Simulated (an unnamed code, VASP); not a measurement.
# CuAl at 8 levels of theory: results, times and hardware

The system is a crystal of composition CuAl. A relaxation of cell and atoms at the HSE06 level (2 atoms, 5×5×5 k mesh) needed 22 s in the unnamed code, on one NVIDIA H100 GPU and 2 threads of an AMD EPYC 7R13 (Zen 3).

Starting cell: 2 atoms, space group Pm-3m, edges of 2.998 Å, angles of 90°, 13.47 Å³ per atom. Relaxations of cell and atoms, computed with the unnamed code. Settings: no spin polarisation.

| Method | Basis | k mesh | Relaxed volume (Å³/atom) | Gap (eV) | Wall time | Hardware |
| --- | --- | --- | --- | --- | --- | --- |
| PBE | PAW, 420 eV | 9×9×9 | 13.42 | none | 6.5 s | 2 threads, AMD EPYC (Zen 3) |
| r²SCAN | PAW, 500 eV | 6×6×6 | 12.88 | none | 7.7 s | 1 thread, Intel Xeon Platinum 8488C (Sapphire Rapids) |
| HSE06 | PAW, 420 eV | 5×5×5 | 13.84 | none | 22 s | 1 × NVIDIA H100 + 2 threads, AMD EPYC 7R13 (Zen 3) |
| PBE0 | PAW, 420 eV | 5×5×5 | 13.91 | none | 44 s | 1 × NVIDIA H100 + 2 threads, AMD EPYC 7R13 (Zen 3) |
| PBEsol0 | PAW, 420 eV | 5×5×5 | 13.42 | none | 22 s | 1 × NVIDIA H100 + 2 threads, AMD EPYC 7R13 (Zen 3) |

No ratio to PBE is drawn for the higher levels, since the runs differ in hardware and settings.

The starting cell is the same as at the start above. Relaxations of cell and atoms, computed with VASP 6.6.1. Settings: plane waves to 600 eV with PAW (Al, Cu); no spin polarisation. Each one ran with 1 MPI rank on an Intel Xeon Platinum 8375C (Ice Lake).

| Method | k mesh | Relaxed volume (Å³/atom) | Gap (eV) |
| --- | --- | --- | --- |
| LDA | 9×9×9 | 12.54 | none |
| r²SCAN+rVV10 | 9×9×9 | 12.84 | none |
| HF | 5×5×5 | 18.27 | none |

The cell relaxes to 12.84 Å³ per atom with r²SCAN+rVV10, against 12.54 with LDA.

Each step of the r²SCAN+rVV10 run was launched with `mpirun -np 1 vasp_std > vasp.out`.

Times are wall-clock times, each measured once on a shared host, where other jobs can slow it. Other jobs may have used the GPU too. The times of the unnamed code are those of a development build of December 2026. Results belong to these settings; their convergence is not shown here.
